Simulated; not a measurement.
GaH4O2F: results and run times by method

GaH4O2F has 8 atoms, and is taken here as neutral and with spin multiplicity 1. A geometry optimisation at the PBE0-D4/def2-SVP level (94 basis functions) needed 14 s, on 2 threads of an AMD EPYC 7R43 (Zen 3). Every run below took under a minute.

Neighbour distances at the start: Ga–F 1.72 Å, Ga–O 1.77 Å, O–H 0.96 Å, H–H 0.72 Å. No bond of normal length joins GaH2O2F and H2, which come within 2.13 Å. Geometry optimisation, computed with an electronic-structure code. Settings: def2-SVP (94 functions). PBE0-D4 took 14 s on 2 threads of an AMD EPYC 7R43 (Zen 3). Result: energy −2176.66025 hartree, dipole 3.90 D.

Neighbour distances at the start: Ga–F 1.73 Å, Ga–O 1.80 Å, O–H 0.98 Å, H–H 0.72 Å. No bond of normal length joins GaH2O2F and H2, which come within 2.13 Å. Geometry optimisation, computed with an electronic-structure code. Settings: def2-SVP (94 functions). BLYP-D4 took 11 s on 2 threads of an Arm Neoverse V1. Result: energy −2177.20682 hartree, dipole 3.87 D.

The PBE0-D4 run was launched with:
    dft run input.yaml --threads 2 --pin off --max-ram 3072MiB --backend cpu --events-out ev --progress --plain --runs-dir out

Times are wall-clock times, each measured once on a shared host, where other jobs can slow it. The times of the program are those of a development build of December 2026. Unless noted, its times include a search for a lower state from other starts. Results belong to these settings; their convergence is not shown here.
